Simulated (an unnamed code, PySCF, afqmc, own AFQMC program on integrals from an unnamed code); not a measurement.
# What PBE and CCSDT(Q) cost for SiHF2

SiHF2 has 4 atoms, and is taken here with a charge of +1 and with spin multiplicity 1. A run at the CCSDT(Q)/cc-pVDZ level (51 basis functions) took 7.5 s in the unnamed code, on one NVIDIA H100 GPU and 2 threads of an AMD EPYC 7R13 (Zen 3).

Neighbour distances: Si–F 1.61 Å, Si–H 1.44 Å. Single points, computed with the unnamed code. Settings: STO-3G (20 functions). Each one ran with 1 thread of an Intel Xeon 6975P-C (Granite Rapids).

| Method | Energy (hartree) | Correlation energy (hartree) | Wall time | Notes |
| --- | --- | --- | --- | --- |
| PBE | −482.92388 | – | 0.56 s |  |
| revPBE | −483.16037 | – | 0.67 s |  |
| r²SCAN | −483.19983 | – | 1.4 s |  |
| HF | −481.99937 | – | 0.10 s |  |
| HSE06 | −482.96960 | – | 0.69 s |  |
| PBE0 | −482.98157 | – | 0.60 s |  |
| ωB97M-V | −483.30059 | – | 6.9 s |  |
| B2PLYP | −482.91431 | – | 0.83 s | 7 frozen orbitals |
| MP2 | −482.09967 | −0.10030 | 0.10 s | 7 frozen orbitals |
| RPA@PBE | −482.20275 | −0.25586 | 0.89 s | 7 frozen orbitals |
| CCSD(T) | −482.13408 | −0.13471 | 0.16 s | 7 frozen orbitals |
| CCSDT | −482.13563 | −0.13626 | 0.24 s | 7 frozen orbitals |
| CCSDT(Q) | −482.13684 | −0.13748 | 0.28 s | 7 frozen orbitals |
| CCSDTQ | −482.13620 | −0.13683 | 6.3 s | 7 frozen orbitals |
| full CI | −482.13605 | – | 1.7 s | 7 frozen orbitals |

With matching settings and hardware, full CI took about 0.25 times as long as ωB97M-V. A ratio under one can come from fewer iterations or a quieter host. No ratio to ωB97M-V is drawn for the other higher levels, because of different settings or a very short run. CCSDTQ lies 2.12 millihartree below CCSD(T).

Another geometry was used too. Neighbour distances: Si–F 1.59 Å, Si–H 1.49 Å. Single point, computed with afqmc (an in-house AFQMC program). Settings: cc-pVDZ (51 functions); 18 correlated electrons; integrals made beforehand. AFQMC/CISD (phaseless, with the CISD trial state; statistical error 0.25 millihartree) on one NVIDIA H100 GPU and 2 threads of an AMD EPYC 7R13 (Zen 3): energy −488.59031 hartree.

Neighbour distances: Si–F 1.61 Å, Si–H 1.44 Å. Single points, computed with PySCF 2.14.0. Settings: STO-6G (20 functions). Hardware for each run: 1 thread of an Arm Neoverse V2.

| Method | Energy (hartree) | Correlation energy (hartree) | HOMO–LUMO gap (eV) | Notes |
| --- | --- | --- | --- | --- |
| PBE | −487.08738 | – | 2.74 |  |
| r²SCAN | −487.37205 | – | 3.16 |  |
| PBE0 | −487.13588 | – | 5.56 |  |
| B2PLYP | −487.06836 | – | – | 7 frozen orbitals |
| MP2 | −486.23285 | −0.09846 | – | 7 frozen orbitals |
| CISD | −486.25121 | −0.11683 | – | 7 frozen orbitals |
| CCSD(T) | −486.26705 | −0.13266 | – | 7 frozen orbitals |
| CCSDT | −486.26857 | −0.13419 | – | 7 frozen orbitals |

CCSDT lies 1.52 millihartree below CCSD(T).

Neighbour distances: Si–F 1.59 Å, Si–H 1.49 Å. Single points, computed with the unnamed code.

| Method | Basis | Energy (hartree) | Correlation energy (hartree) | HOMO–LUMO gap (eV) | Wall time | Hardware | Notes |
| --- | --- | --- | --- | --- | --- | --- | --- |
| PBE | cc-pVDZ (51 functions) | −489.14277 | – | 4.11 | 0.48 s | 1 thread, AMD EPYC 7R13 (Zen 3) |  |
| CCSD(T) | def2-TZVPP (118 functions) | −488.85738 | −0.62841 | – | 3.4 s | 1 × NVIDIA H100 + 1 thread, AMD EPYC 7R13 (Zen 3) | 7 frozen orbitals |
| CCSDT(Q) | cc-pVDZ (51 functions) | −488.59043 | −0.48739 | – | 7.5 s | 1 × NVIDIA H100 + 2 threads, AMD EPYC 7R13 (Zen 3) | 7 frozen orbitals |

No ratio to PBE/cc-pVDZ is drawn for CCSD(T)/def2-TZVPP or CCSDT(Q)/cc-pVDZ, since the runs differ in hardware or settings.

The CCSDT(Q)/cc-pVDZ run was launched with `dft run in.yaml --threads 2 --pin off --events-out ev --progress --plain --max-ram 24576MiB --backend cuda --devices 0, --max-vram 18GiB`.

Each time is the wall time of a single run on a shared host, where other jobs can slow it. Other jobs may have used the GPU too. The unnamed code was a development build of December 2026, and later builds may differ in speed. Unless noted, its times include a search for a lower state from other starts. The results hold for the settings shown, and need not be converged.
